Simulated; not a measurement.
# How long does CCSDT(Q) take for AlBGeH?

AlBGeH has 4 atoms, and is taken here with a charge of +1 and with spin multiplicity 3, which need not be its ground state. A run at the CCSDT(Q)/cc-pVDZ level (64 basis functions) needed 53 s, on 1 thread of an Arm Neoverse V1. Every run below took under a minute.

Neighbour distances: Al–Ge 2.51 Å, B–Ge 1.89 Å, Al–B 2.02 Å, Al–H 1.58 Å. Single points, computed with an electronic-structure code. Each run used 1 thread of an Arm Neoverse V1.

| Method | Basis | Energy (hartree) | Correlation energy (hartree) | Wall time | Notes |
| --- | --- | --- | --- | --- | --- |
| BLYP | cc-pVDZ (64 functions) | −2344.49787 | – | 5.5 s | unrestricted |
| PBE | cc-pVDZ (64 functions) | −2343.95361 | – | 5.5 s | unrestricted |
| r²SCAN | cc-pVDZ (64 functions) | −2344.38662 | – | 18 s | unrestricted |
| HF | cc-pVDZ (64 functions) | −2342.14738 | – | 3.6 s | unrestricted |
| B3LYP | cc-pVDZ (64 functions) | −2344.50901 | – | 4.4 s | unrestricted |
| PBE0 | cc-pVDZ (64 functions) | −2344.03154 | – | 5.5 s | unrestricted |
| ωB97M-V | cc-pVDZ (64 functions) | −2344.29970 | – | 21 s | unrestricted |
| B2PLYP | cc-pVDZ (64 functions) | −2343.87599 | – | 7.0 s | 20 frozen orbitals; unrestricted |
| MP2 | def2-SVP (69 functions) | −2341.97967 | −0.16978 | 1.1 s | 20 frozen orbitals; unrestricted; no search from other starts |
| RPA@PBE | cc-pVDZ (64 functions) | −2342.46428 | −0.35010 | 8.5 s | 20 frozen orbitals; unrestricted |
| SC-NEVPT2(10,10) | cc-pVDZ (64 functions) | −2342.32929 | – | 21 s | frozen core; restricted open-shell |
| CCSD(T) | cc-pVDZ (64 functions) | −2342.36432 | −0.21694 | 15 s | 20 frozen orbitals; unrestricted |
| CCSDT(Q) | cc-pVDZ (64 functions) | −2342.36764 | −0.22026 | 53 s | 20 frozen orbitals; unrestricted |

No ratio to PBE/cc-pVDZ is drawn for the higher levels, because of different settings or searches for a lower state. ⟨S²⟩ of the unrestricted determinant reaches 2.17, against 2.00 for a pure spin state. CCSDT(Q)/cc-pVDZ lies 3.32 millihartree below CCSD(T)/cc-pVDZ. The T1 diagnostic reaches 0.055, so coupled cluster is less dependable here than usual.

The CCSDT(Q)/cc-pVDZ run was launched with `dft run in.yaml --threads 1 --pin off --events-out ev --progress --plain --max-ram 2393MiB`.

Each time is the wall time of a single run on a shared host, where other jobs can slow it. The times of the program are those of a development build of December 2026. Unless noted, its times include a search for a lower state from other starts. The results hold for the settings shown, and need not be converged.
